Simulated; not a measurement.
How long does HSE06 take for Mg13Cd3Te16?

The system is a periodic cell of composition Mg13Cd3Te16. A run at the HSE06 level (64 atoms, 1×1×1 k mesh) needed 41 s, on one NVIDIA GB200 GPU and 8 threads of an Arm Neoverse V2. Every run below took under a minute.

Cell: 64 atoms, space group P1, edges of 12.894 Å, angles of 90°, 33.50 Å³ per atom. Single point with forces, populations and analysis of states, computed with an electronic-structure code. Settings: plane waves to 420 eV with PAW; a 1×1×1 k mesh; no spin polarisation. HSE06 took 41 s on one NVIDIA GB200 GPU and 8 threads of an Arm Neoverse V2. Result: gap 2.94 eV, largest force 0.127 eV/Å.

Starting cell: 64 atoms, space group P1, edges of 12.897 Å, angles of 90°, 33.52 Å³ per atom. Relaxation of the atoms and part of the cell, run with an electronic-structure code. Further output: populations. Settings: plane waves to 420 eV with PAW; a 1×1×1 shifted k mesh; no spin polarisation; symmetry off. PBEsol took 6.6 s on one NVIDIA GB200 GPU and 8 threads of an Arm Neoverse V2. Result: relaxed volume 33.50 Å³/atom, gap 2.66 eV.

The HSE06 run was launched with:
    dft run in.yaml --threads 8 --pin off --max-ram 118750MiB --runs-dir r --events-out ev --progress --plain --backend cuda --devices 0, --max-vram 170GiB

Times are wall-clock times, each measured once on a shared host, where other jobs can slow it. Other jobs may have used the GPU too. The times of the program are those of a development build of December 2026. Gaps are read on the k mesh, which can miss the band edges. Results belong to these settings; their convergence is not shown here.
